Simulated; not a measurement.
AlBH4S at 6 levels of theory: results, times and hardware

AlBH4S has 7 atoms, and is taken here as neutral and with spin multiplicity 1. A run at the CCSD(T)/def2-TZVPP level (171 basis functions) took 21 s, on 2 threads of an Arm Neoverse V2. Every run below took under a minute.

Neighbour distances include: Al–S 2.49 Å, B–S 1.81 Å, Al–B 1.93 Å, S–H 1.38 Å. Single points, computed with an electronic-structure code. Settings: def2-TZVPP (171 functions). Hardware for each run: 2 threads of an Arm Neoverse V2.

Method     Energy (hartree)  Correlation energy (hartree)  HOMO–LUMO gap (eV)  Wall time  Notes
PBE-D4     −667.44990        –                             –                   2.0 s
r²SCAN-D4  −667.72340        –                             –                   4.4 s
B3LYP-D4   −667.84867        –                             –                   3.2 s
PBE0-D4    −667.50720        –                             3.82                3.4 s
ωB97M-V    −667.72399        –                             –                   8.5 s
CCSD(T)    −666.80353        −0.45409                      –                   21 s       11 frozen orbitals

With matching settings and hardware, r²SCAN-D4 took about 2.2 times as long as PBE-D4, ωB97M-V about 4.3 times and CCSD(T) about 11 times.

The CCSD(T) run was launched with:
    dft run in.yaml --threads 2 --pin off --events-out ev --progress --plain --max-ram 4352MiB

Each time is the wall time of a single run on a host shared with other jobs, which makes it rough. The times of the program are those of a development build of December 2026. Unless noted, its times include a search for a lower state from other starts. The results hold for the settings shown, and need not be converged.
